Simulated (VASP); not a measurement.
# How long does HSE06 take for RhAu?

The system is a crystal of composition RhAu. A run at the HSE06 level (2 atoms, 4×4×4 k mesh) took 6.9 min in VASP, with 1 MPI rank on an Intel Xeon Platinum 8488C (Sapphire Rapids). Every run below took under ten minutes.

Cell: 2 atoms, space group Fm-3m, edges of 3.547 Å, angles of 60°, 15.78 Å³ per atom. Single points, run with VASP 6.6.1. Settings: no spin polarisation.
- PBE (plane waves to 500 eV with PAW (Au, Rh_pv); 12×12×12 mesh): 51 s with 1 MPI rank on an Intel Xeon (Emerald Rapids); no gap, pressure 33.4 GPa
- HSE06 (plane waves to 400 eV with PAW (Au, Rh_pv); 4×4×4 mesh): 6.9 min with 1 MPI rank on an Intel Xeon Platinum 8488C (Sapphire Rapids); no gap, pressure 29.9 GPa

No ratio is drawn from the two times, since the runs differ in hardware and settings. The time of HSE06 includes a first step with PBE, which took 2.8 s.

Each step of the HSE06 run was launched with `mpirun -np 1 vasp_std > vasp.out`.

Each time is the wall time of a single run on a host shared with other jobs, which makes it rough. The 4×4×4 mesh is coarse, and a denser one would cost more. The results hold for the settings shown, and need not be converged.
